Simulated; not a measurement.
# C6H14S at 2 levels of theory: results, times and hardware

C6H14S (SMILES CCCCSCC) has 21 atoms, and is taken here as neutral and with spin multiplicity 3, which need not be its ground state. A run at the B2PLYP/aug-pcseg-2 level (648 basis functions) needed 38 s, on one NVIDIA H100 GPU and 2 threads of an AMD EPYC 7R13 (Zen 3).

Neighbour distances: C–S 1.80 to 1.81 Å, C–C 1.52 Å, C–H 1.09 to 1.10 Å. Single point, computed with an electronic-structure code. Settings: aug-pcseg-2 (648 functions); unrestricted. B2PLYP (11 frozen orbitals) took 38 s on one NVIDIA H100 GPU and 2 threads of an AMD EPYC 7R13 (Zen 3). Result: energy −634.81776 hartree.

Another geometry was used too. Neighbour distances: C–S 1.82 Å, C–C 1.52 to 1.53 Å, C–H 1.09 to 1.10 Å. Single point with forces, run with an electronic-structure code. Settings: def2-TZVP (307 functions); unrestricted. B3LYP-D4 took 44 s on 4 threads of an AMD EPYC (Zen 3). Result: energy −635.23012 hartree, dipole 1.61 D.

The B2PLYP/aug-pcseg-2 run was launched with `dft run in.yaml --threads 2 --pin off --events-out ev --progress --plain --max-ram 32768MiB --backend cuda --devices 0, --max-vram 18GiB`.

Times are wall-clock times, each measured once on a shared host, where other jobs can slow it. Other jobs may have used the GPU too. The program was a development build of December 2026, and later builds may differ in speed. Unless noted, its times include a search for a lower state from other starts. The results hold for the settings shown, and need not be converged.
